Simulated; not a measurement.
# LiNbO2: results and run times by method

The system is a crystal of composition LiNbO2. A relaxation of cell and atoms at the r²SCAN+rVV10 level (8 atoms, 8×8×8 k mesh) needed 42 s, on 4 threads of an Arm Neoverse V2. Every run below took under five minutes.

Starting cell: 8 atoms, space group I-42d, edges of 5.460 Å, angles of 129.2°, 129.2° and 74.7°, 11.90 Å³ per atom. Relaxation of cell and atoms, run with an electronic-structure code. Settings: plane waves to 500 eV with PAW; an 8×8×8 k mesh; no spin polarisation. r²SCAN+rVV10 took 42 s on 4 threads of an Arm Neoverse V2. Result: relaxed volume 11.86 Å³/atom, no gap.

Starting cell: 8 atoms, space group P1, edges of 5.457, 5.481 and 5.448 Å, angles of 129.2°, 129.2° and 74.9°, 11.90 Å³ per atom. Relaxation of cell and atoms, run with an electronic-structure code. Further output: fields on a grid. Settings: plane waves to 420 eV with PAW; a 6×6×6 k mesh; no spin polarisation. PBEsol took 3.7 min on 4 threads of an Arm Neoverse V2. Result: relaxed volume 12.93 Å³/atom, no gap.

The r²SCAN+rVV10 run was launched with `dft run input.yaml --threads 4 --pin off --max-ram 4608MiB --backend cpu --events-out ev --progress --plain --runs-dir out`.

Times are wall-clock times, each measured once on a shared host, where other jobs can slow it. The times of the program are those of a development build of December 2026. Results belong to these settings; their convergence is not shown here.
